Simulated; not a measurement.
# Timings for In16SiP15H: PBE, HSE06 and more

The system is a supercell of composition In16SiP15H with a charge of −1 per cell. A run at the HSE06 level (33 atoms, 1×1×1 shifted k mesh) needed 74 s, on 8 threads of an Intel Xeon 6975P-C (Granite Rapids), building on an earlier run.

Cell: 33 atoms, edges of 10.233 Å, angles of 109.5°, 25.00 Å³ per atom. Single points with forces, computed with an electronic-structure code. Settings: a 1×1×1 shifted k mesh; spin-polarised; total moment held. Each run used 8 threads of an Intel Xeon 6975P-C (Granite Rapids).

| Method | Basis | Gap (eV) | Largest force (eV/Å) | Net moment (μB) | Wall time | Notes |
| --- | --- | --- | --- | --- | --- | --- |
| LDA | PAW (an earlier set), 420 eV | 0.15 | 0.123 | 1.00 | 5.5 s |  |
| PBE | PAW (an earlier set), 550 eV | 0.24 | 0.007 | 1.00 | 7.2 s |  |
| r²SCAN | PAW (an earlier set), 500 eV | 0.48 | 0.094 | 1.00 | 13 s |  |
| HSE06 | PAW (an earlier set), 420 eV | – | 0.099 | – | 74 s | started from an earlier run; also populations, field gradients and analysis of states |

No ratio to PBE is drawn for r²SCAN or HSE06, since the runs differ in settings. At one k point in this cell, the results of HSE06 may be off.

The HSE06 run was launched with `dft run input.yaml --threads 8 --pin off --max-ram 19783MiB --backend cpu --events-out ev --progress --plain --runs-dir out`.

Each time is the wall time of a single run on a host shared with other jobs, which makes it rough. The times of the program are those of a development build of December 2026. With spin, its times can include a search for a lower state. Gaps lie between the cell's highest filled and lowest empty level on the k mesh. The 1×1×1 mesh is coarse, and a denser one would cost more. Results belong to these settings; their convergence is not shown here.
